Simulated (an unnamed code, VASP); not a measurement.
# What r²SCAN cost for V4GeS8

The system is a crystal of composition V4GeS8. A relaxation of the atoms at the r²SCAN level (13 atoms, 4×4×4 k mesh) took 26 s in the unnamed code, on 8 threads of an Intel Xeon Platinum 8488C (Sapphire Rapids).

Starting cell: 13 atoms, space group F-43m, edges of 6.875 Å, angles of 60°, 17.67 Å³ per atom. Relaxation of the atoms, computed with the unnamed code. Further output: populations. Settings: plane waves to 500 eV with PAW; a 4×4×4 k mesh; spin-polarised. r²SCAN took 26 s on 8 threads of an Intel Xeon Platinum 8488C (Sapphire Rapids). Result: no gap, net moment 4.03 μB.

Another cell: 13 atoms, space group R3m, edges of 7.121, 7.187 and 7.121 Å, angles of 60.3°, 60° and 60.3°, 19.91 Å³ per atom. Single point with forces, stress and populations, computed with VASP 6.6.1. Settings: plane waves to 500 eV with PAW (Ge_d, S, V_sv); a 3×3×3 k mesh; spin-polarised; PBE+U (U = 3.25 eV on V). Result: no gap, pressure 0.1 GPa, largest force 0.398 eV/Å, net moment 3.93 μB.

The r²SCAN run was launched with `dft run input.yaml --threads 8 --pin off --max-ram 22528MiB --backend cpu --events-out ev --progress --plain --runs-dir out`.

Each time is the wall time of a single run on a shared host, where other jobs can slow it. The unnamed code was a development build of December 2026, and later builds may differ in speed. With spin, its times can include a search for a lower state. The results hold for the settings shown, and need not be converged.
